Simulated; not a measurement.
# CH2Cl at 11 levels of theory: results, times and hardware

CH2Cl has 4 atoms, and is taken here as neutral and with spin multiplicity 4, which need not be its ground state. A run at the CCSDT(Q)/cc-pVTZ level (92 basis functions) took 23 s, on one NVIDIA H100 GPU and 2 threads of an AMD EPYC 7R13 (Zen 3). Every run below took under a minute.

Neighbour distances: C–Cl 1.69 Å, C–H 1.08 Å. Single points, run with an electronic-structure code. Settings: cc-pVTZ (92 functions); unrestricted.

| Method | Energy (hartree) | Correlation energy (hartree) | Wall time | Hardware | Notes |
| --- | --- | --- | --- | --- | --- |
| PBE | −498.96591 | – | 4.7 s | 1 × NVIDIA H100 + 2 threads, AMD EPYC 7R13 (Zen 3) |  |
| revPBE | −499.11672 | – | 7.5 s | 1 × NVIDIA H100 + 2 threads, AMD EPYC 7R13 (Zen 3) |  |
| r²SCAN | −499.15438 | – | 4.5 s | 1 × NVIDIA H100 + 2 threads, AMD EPYC 7R13 (Zen 3) |  |
| HF | −498.24506 | – | 2.3 s | 1 thread, AMD EPYC 7R13 (Zen 3) |  |
| B3LYP | −499.22123 | – | 4.9 s | 1 × NVIDIA H100 + 2 threads, AMD EPYC 7R13 (Zen 3) |  |
| PBE0 | −499.00291 | – | 3.8 s | 1 × NVIDIA H100 + 2 threads, AMD EPYC 7R13 (Zen 3) |  |
| ωB97M-V | −499.14162 | – | 8.0 s | 1 × NVIDIA H100 + 2 threads, AMD EPYC 7R13 (Zen 3) |  |
| B2PLYP | −499.02819 | – | 7.5 s | 1 × NVIDIA H100 + 2 threads, AMD EPYC 7R13 (Zen 3) | 6 frozen orbitals |
| RPA@PBE | −498.79488 | −0.58702 | 9.5 s | 1 × NVIDIA H100 + 2 threads, AMD EPYC 7R13 (Zen 3) | 6 frozen orbitals |
| CCSD(T) | −498.61377 | −0.36870 | 5.5 s | 1 × NVIDIA H100 + 2 threads, AMD EPYC 7R13 (Zen 3) | 6 frozen orbitals |
| CCSDT(Q) | −498.61599 | −0.37092 | 23 s | 1 × NVIDIA H100 + 2 threads, AMD EPYC 7R13 (Zen 3) | 6 frozen orbitals |

No ratio to PBE is drawn for the higher levels, because of searches for a lower state. CCSDT(Q) lies 2.22 millihartree below CCSD(T).

The CCSDT(Q) run was launched with `dft run in.yaml --threads 2 --pin off --events-out ev --progress --plain --max-ram 24576MiB --backend cuda --devices 0, --max-vram 18GiB`.

Times are wall-clock times, each measured once on a shared host, where other jobs can slow it. Other jobs may have used the GPU too. The program was a development build of December 2026, and later builds may differ in speed. Unless noted, its times include a search for a lower state from other starts. The results hold for the settings shown, and need not be converged.
